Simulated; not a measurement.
# What r²SCAN and CCSD(T) cost for CH3ClFGa

CH3ClFGa has 7 atoms, and is taken here as neutral and with spin multiplicity 1. A run at the CCSD(T)/def2-TZVP level (165 basis functions) finished in 58 s, on 2 threads of an Arm Neoverse V1.

Neighbour distances include: Ga–Cl 2.65 Å, Ga–F 1.81 Å, Ga–C 1.98 Å, Cl–H 1.27 Å. Single points, run with an electronic-structure code. Each one ran with 2 threads of an Arm Neoverse V1.

| Method | Basis | Energy (hartree) | Wall time | Notes |
| --- | --- | --- | --- | --- |
| r²SCAN-D4 | def2-SVP (93 functions) | −2524.16066 | 1.8 s | no search from other starts |
| HF | STO-3G (40 functions) | −2492.45656 | 0.20 s |  |

No ratio is drawn from the two times, since the runs differ in settings.

Another geometry was used too. Neighbour distances include: Ga–Cl 2.74 Å, Ga–F 1.77 Å, Ga–C 1.82 Å, Cl–H 1.30 Å. Single point, computed with an electronic-structure code. Settings: def2-TZVP (165 functions). CCSD(T) (16 frozen orbitals) took 58 s on 2 threads of an Arm Neoverse V1. Result: energy −2522.73134 hartree, correlation energy −0.90531 hartree.

The CCSD(T)/def2-TZVP run was launched with `dft run input.yaml --threads 2 --pin off --max-ram 4350MiB --events-out events.jsonl --progress --plain --runs-dir runs`.

Each time is the wall time of a single run on a host shared with other jobs, which makes it rough. The times of the program are those of a development build of December 2026. Unless noted, its times include a search for a lower state from other starts. Results belong to these settings; their convergence is not shown here.
